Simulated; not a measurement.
# What PBE and HSE06 cost for VCd35Se36

The system is a supercell of composition VCd35Se36 with a charge of +1 per cell. A run at the HSE06 level (72 atoms, 1×1×1 k mesh) took 84 s, on one NVIDIA H100 GPU and 4 threads of an AMD EPYC 7R13 (Zen 3), building on an earlier run.

Cell: 72 atoms, edges of 13.021, 13.021 and 14.156 Å, angles of 90°, 90° and 120°, 28.87 Å³ per atom. Single points with forces, computed with an electronic-structure code. Settings: spin-polarised; total moment held. Hardware for each run: one NVIDIA H100 GPU and 4 threads of an AMD EPYC 7R13 (Zen 3).
- PBE (plane waves to 420 eV with PAW (an earlier set); 1×1×1 mesh; started from an earlier run): 5.4 s; gap 0.32 eV, largest force 0.134 eV/Å, net moment 2.00 μB
- r²SCAN (plane waves to 500 eV with PAW (an earlier set); 1×1×1 shifted mesh): 16 s; gap 1.54 eV, largest force 0.115 eV/Å, net moment 2.00 μB
- HSE06 (plane waves to 420 eV with PAW (an earlier set); 1×1×1 mesh; started from an earlier run; also populations, field gradients and analysis of states): 84 s; largest force 0.119 eV/Å

No ratio to PBE is drawn for r²SCAN or HSE06, since the runs differ in settings. At one k point in this cell, the results of HSE06 may be off.

Times are wall-clock times, each measured once on a shared host, where other jobs can slow it. Other jobs may have used the GPU too. The program was a development build of December 2026, and later builds may differ in speed. With spin, its times can include a search for a lower state. Gaps lie between the cell's highest filled and lowest empty level on the k mesh. Some runs may not have reached the lowest state. The results hold for the settings shown, and need not be converged.
